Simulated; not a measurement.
# Timings for C52O: PBE, HSE06 and more

The system is a supercell of composition C52O with a charge of +2 per cell. A run at the HSE06 level (53 atoms, 1×1×1 shifted k mesh) needed 11 s, on 8 threads of an Intel Xeon 6975P-C (Granite Rapids), building on an earlier run. Every run below took under a minute.

Cell: 53 atoms, edges of 7.577 Å, angles of 60°, 5.80 Å³ per atom. Single points with forces, run with an electronic-structure code. Settings: no spin polarisation. Each run used 8 threads of an Intel Xeon 6975P-C (Granite Rapids).

| Method | Basis | k mesh | Gap (eV) | Largest force (eV/Å) | Wall time | Notes |
| --- | --- | --- | --- | --- | --- | --- |
| PBE | PAW (an earlier set), 420 eV | 2×2×2 shifted | 1.12 | 0.010 | 2.0 s | started from an earlier run; also populations and analysis of states |
| r²SCAN | PAW (an earlier set), 500 eV | 2×2×2 shifted | 1.24 | 0.185 | 5.2 s |  |
| HSE06 | PAW (an earlier set), 420 eV | 1×1×1 shifted | 3.60 | 0.763 | 11 s | started from an earlier run; also populations and analysis of states |

No ratio to PBE is drawn for r²SCAN or HSE06, since the runs differ in settings. At one k point in this cell, the results of HSE06 may be off.

The HSE06 run was launched with `dft run input.yaml --threads 8 --pin off --max-ram 18841MiB --backend cpu --events-out ev --progress --plain --runs-dir out`.

Times are wall-clock times, each measured once on a shared host, where other jobs can slow it. The program was a development build of December 2026, and later builds may differ in speed. Gaps lie between the cell's highest filled and lowest empty level on the k mesh. The 1×1×1 mesh is coarse, and a denser one would cost more. Results belong to these settings; their convergence is not shown here.
